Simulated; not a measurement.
How long does CCSD(T) take for C4H6BNO2?

C4H6BNO2 (SMILES Bc1nc(OC)co1) has 14 atoms, and is taken here as neutral and with spin multiplicity 1. A run at the CCSD(T)/def2-SVP level (142 basis functions) needed 69 s, on 2 threads of an Arm Neoverse V2. Every run below took under five minutes.

Neighbour distances include: C–O 1.33 to 1.42 Å, C–N 1.33 to 1.35 Å, C–C 1.39 Å, B–C 1.53 Å. Single points, computed with an electronic-structure code. Hardware for each run: 2 threads of an Arm Neoverse V2.

Method   Basis                       Energy (hartree)  Correlation energy (hartree)  Wall time  Notes
MP2      def2-TZVPP (332 functions)  −385.32108        −1.40310                      17 s       8 frozen orbitals
CCSD(T)  def2-SVP (142 functions)    −384.69674        −1.22186                      69 s       8 frozen orbitals

No ratio is drawn from the two times, since the runs differ in settings.

Another geometry was used too. Neighbour distances include: C–O 1.33 to 1.42 Å, C–N 1.32 to 1.35 Å, C–C 1.38 Å, B–C 1.53 Å. Single point, run with an electronic-structure code. Settings: def2-SVP (142 functions); no search from other starts. r²SCAN-D4 took 3.6 s on 2 threads of an Arm Neoverse V2. Result: energy −385.53813 hartree, HOMO–LUMO gap 2.98 eV.

The CCSD(T)/def2-SVP run was launched with:
    dft run input.yaml --threads 2 --pin off --max-ram 5220MiB --events-out events.jsonl --progress --plain --runs-dir runs

Each time is the wall time of a single run on a host shared with other jobs, which makes it rough. The program was a development build of December 2026, and later builds may differ in speed. Unless noted, its times include a search for a lower state from other starts. Results belong to these settings; their convergence is not shown here.
